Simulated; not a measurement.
# CH4NaO at 6 levels of theory: results, times and hardware

CH4NaO has 7 atoms, and is taken here with a charge of +1 and with spin multiplicity 1. A run at the CCSD(T)/def2-TZVPP level (150 basis functions) needed 28 s, on 2 threads of an Arm Neoverse V1. Every run below took under a minute.

Neighbour distances: Na–C 2.40 Å, C–O 1.57 Å, O–H 0.97 Å, C–H 1.09 Å. Single points, computed with an electronic-structure code. Settings: def2-TZVPP (150 functions). Each run used 2 threads of an Arm Neoverse V1.

| Method | Energy (hartree) | Correlation energy (hartree) | HOMO–LUMO gap (eV) | Wall time | Notes |
| --- | --- | --- | --- | --- | --- |
| PBE-D4 | −277.53685 | – | – | 1.6 s |  |
| r²SCAN-D4 | −277.69530 | – | – | 3.0 s |  |
| B3LYP-D4 | −277.81173 | – | – | 3.2 s |  |
| PBE0-D4 | −277.55832 | – | 6.01 | 3.0 s |  |
| ωB97M-V | −277.72538 | – | – | 8.5 s |  |
| CCSD(T) | −277.32568 | −0.63006 | – | 28 s | 3 frozen orbitals |

On like hardware and at like settings, r²SCAN-D4 took about 1.8 times as long as PBE-D4, ωB97M-V about 5.3 times and CCSD(T) about 17 times.

The CCSD(T) run was launched with `dft run in.yaml --threads 2 --pin off --events-out ev --progress --plain --max-ram 4352MiB`.

Each time is the wall time of a single run on a host shared with other jobs, which makes it rough. The times of the program are those of a development build of December 2026. Unless noted, its times include a search for a lower state from other starts. The results hold for the settings shown, and need not be converged.
